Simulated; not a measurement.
# Timings for Al31P32: r²SCAN and HSE06

The system is a supercell of composition Al31P32 with a charge of −3 per cell. A run at the HSE06 level (63 atoms, 1×1×1 shifted k mesh) took 2.5 min, on 7 threads of an Arm Neoverse V2. Every run below took under five minutes.

Cell: 63 atoms, edges of 10.940 Å, angles of 90°, 20.78 Å³ per atom. Single points with forces, populations and analysis of states, run with an electronic-structure code. Settings: a 1×1×1 shifted k mesh; no spin polarisation; symmetry off. Each one ran with 7 threads of an Arm Neoverse V2.
- r²SCAN (plane waves to 500 eV with PAW): 34 s; gap 1.78 eV, largest force 0.374 eV/Å
- HSE06 (plane waves to 420 eV with PAW): 2.5 min; gap 2.18 eV, largest force 0.312 eV/Å

No cost ratio is given, since the runs differ in settings.

The HSE06 run was launched with `dft run in.yaml --threads 7 --pin off --max-ram 13300MiB --runs-dir r --events-out ev --progress --plain`.

Times are wall-clock times, each measured once on a shared host, where other jobs can slow it. The program was a development build of December 2026, and later builds may differ in speed. Gaps lie between the cell's highest filled and lowest empty level on the k mesh. Results belong to these settings; their convergence is not shown here.
